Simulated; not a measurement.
# The cost of calculations on CH4FGeO2

CH4FGeO2 has 9 atoms, and is taken here with a charge of −1 and with spin multiplicity 1. A run at the RPA@PBE/aug-pcseg-1 level (164 basis functions) took 20 s, on 1 thread of an Intel Xeon at 2.5 GHz (Skylake/Cascade Lake). Every run below took under a minute.

Neighbour distances include: Ge–F 1.93 Å, Ge–O 2.17 Å, C–O 1.22 to 1.25 Å, Ge–H 1.49 to 1.50 Å. Single points, computed with an electronic-structure code. Settings: aug-pcseg-1 (164 functions). Each run used 1 thread of an Intel Xeon at 2.5 GHz (Skylake/Cascade Lake).

| Method | Energy (hartree) | Correlation energy (hartree) | Wall time | Notes |
| --- | --- | --- | --- | --- |
| PBE-D3(BJ) | −2367.04974 | – | 9.3 s |  |
| revPBE-D3(BJ)-ATM | −2367.41750 | – | 11 s |  |
| HF | −2364.48324 | – | 6.6 s |  |
| LC-ωPBE | −2367.21784 | – | 12 s |  |
| ωB97M-V | −2367.43019 | – | 38 s |  |
| ωB97X | −2367.62449 | – | 33 s |  |
| RPA@PBE | −2365.72473 | −1.31626 | 20 s | 13 frozen orbitals |

With matching settings and hardware, ωB97M-V took about 4.1 times as long as PBE-D3(BJ), and RPA@PBE about 2.2 times.

The RPA@PBE run was launched with `dft run run.yaml --threads 1 --pin off --max-ram 2610MiB --events-out events.jsonl --progress --plain --runs-dir runs`.

Times are wall-clock times, each measured once on a shared host, where other jobs can slow it. The times of the program are those of a development build of December 2026. Unless noted, its times include a search for a lower state from other starts. Results belong to these settings; their convergence is not shown here.
